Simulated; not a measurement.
# The cost of calculations on GaB10

GaB10 has 11 atoms, and is taken here as neutral and with spin multiplicity 2. A run at the PBE0-D4/def2-SVP level (172 basis functions) needed 12 s, on 4 threads of an Arm Neoverse V1. Every run below took under a minute.

Neighbour distances: Ga–B 2.14 to 2.42 Å, B–B 1.52 to 1.96 Å. Single points, computed with an electronic-structure code. Settings: def2-SVP (172 functions); unrestricted; no search from other starts. Each run used 4 threads of an Arm Neoverse V1.

| Method | Energy (hartree) | Wall time | Notes |
| --- | --- | --- | --- |
| PBE-D4 | −2172.05743 | 5.5 s | started from an earlier run |
| B97M-V | −2172.48704 | 25 s | started from an earlier run |
| PBE0-D4 | −2172.11883 | 12 s |  |

No ratio to PBE-D4 is drawn for B97M-V or PBE0-D4, because of different settings or a start from an earlier run.

The PBE0-D4 run was launched with `dft run in.yaml --threads 4 --pin off --events-out ev --progress --plain --max-ram 4787MiB`.

Times are wall-clock times, each measured once on a host shared with other jobs, which makes it rough. The program was a development build of December 2026, and later builds may differ in speed. Results belong to these settings; their convergence is not shown here.
